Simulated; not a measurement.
What PBE and PBE0 cost for Li8Cl8

Li8Cl8 has 16 atoms, and is taken here with a charge of +1 and with spin multiplicity 2. A run at the PBE0-D4/def2-TZVP level (408 basis functions) finished in 1.8 min, on 4 threads of an Intel Xeon at 2.7 GHz. Every run below took under five minutes.

Neighbour distances: Li–Cl 2.19 to 2.43 Å, Li–Li 2.82 to 3.04 Å. Single points, run with an electronic-structure code. Settings: def2-TZVP (408 functions); unrestricted; no search from other starts. Hardware for each run: 4 threads of an Intel Xeon at 2.7 GHz.

Method   Energy (hartree)  Wall time  Notes
PBE-D4   −3740.90317       50 s       started from an earlier run
HF       −3736.41875       71 s       started from an earlier run
PBE0-D4  −3741.21852       1.8 min

No ratio to PBE-D4 is drawn for PBE0-D4, since the runs differ in settings.

The PBE0-D4 run was launched with:
    dft run in.yaml --threads 4 --pin off --events-out ev --progress --plain --max-ram 6963MiB

Times are wall-clock times, each measured once on a shared host, where other jobs can slow it. The times of the program are those of a development build of December 2026. Results belong to these settings; their convergence is not shown here.
